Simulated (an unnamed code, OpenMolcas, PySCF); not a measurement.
# Timings for CHF3: PBE, MP2 and more

CHF3 has 5 atoms, and is taken here with a charge of +1 and with spin multiplicity 2. A run at the MP2/def2-QZVPP level (258 basis functions) needed 60 s in the unnamed code, on 4 threads of an Arm Neoverse V2.

Neighbour distances: C–F 1.33 Å, C–H 1.09 Å. Single points, run with the unnamed code. Settings: unrestricted. Each one ran with 4 threads of an Arm Neoverse V2.

| Method | Basis | Energy (hartree) | Correlation energy (hartree) | Wall time | Notes |
| --- | --- | --- | --- | --- | --- |
| PBE-D4 | def2-TZVPP (138 functions) | −337.56573 | – | 3.6 s |  |
| r²SCAN-D4 | def2-TZVPP (138 functions) | −337.73872 | – | 8.0 s |  |
| B3LYP-D4 | def2-TZVPP (138 functions) | −337.86901 | – | 2.7 s |  |
| PBE0-D4 | def2-TZVPP (138 functions) | −337.54092 | – | 1.9 s |  |
| ωB97M-V | def2-TZVPP (138 functions) | −337.77734 | – | 12 s |  |
| B2PLYP | def2-TZVPP (138 functions) | −337.67166 | – | 4.5 s | 4 frozen orbitals |
| MP2 | def2-QZVPP (258 functions) | −337.33562 | −0.92874 | 60 s | 4 frozen orbitals |

No ratio to PBE-D4/def2-TZVPP is drawn for the higher levels, because of different settings or searches for a lower state.

Neighbour distances: C–F 1.33 Å, C–H 1.09 Å. Single point, run with OpenMolcas 26.06. Settings: ANO-R1 (61 functions); restricted open-shell; sfX2C; CCSD(T) (4 frozen orbitals). Result: energy −337.37843 hartree.

Another geometry was used too. Neighbour distances: C–F 1.33 Å, C–H 1.10 Å. Single points, run with PySCF 2.14.0 (with in-house routines). Settings: unrestricted; density fitting.

| Method | Basis | Energy (hartree) |
| --- | --- | --- |
| BP86-D3(BJ) | def2-TZVP (130 functions) | −337.88693 |
| M06-L | ma-def2-TZVP (146 functions) | −337.83008 |
| TPSSh-D3(BJ) | ma-def2-TZVP (146 functions) | −337.87264 |

On like hardware and at like settings, TPSSh-D3(BJ)/ma-def2-TZVP took about as long as M06-L/ma-def2-TZVP.

The MP2/def2-QZVPP run was launched with `dft run in.yaml --threads 4 --pin off --events-out ev --progress --plain --max-ram 10444MiB`.

Each time is the wall time of a single run on a shared host, where other jobs can slow it. The unnamed code was a development build of December 2026, and later builds may differ in speed. Unless noted, its times include a search for a lower state from other starts. Results belong to these settings; their convergence is not shown here.
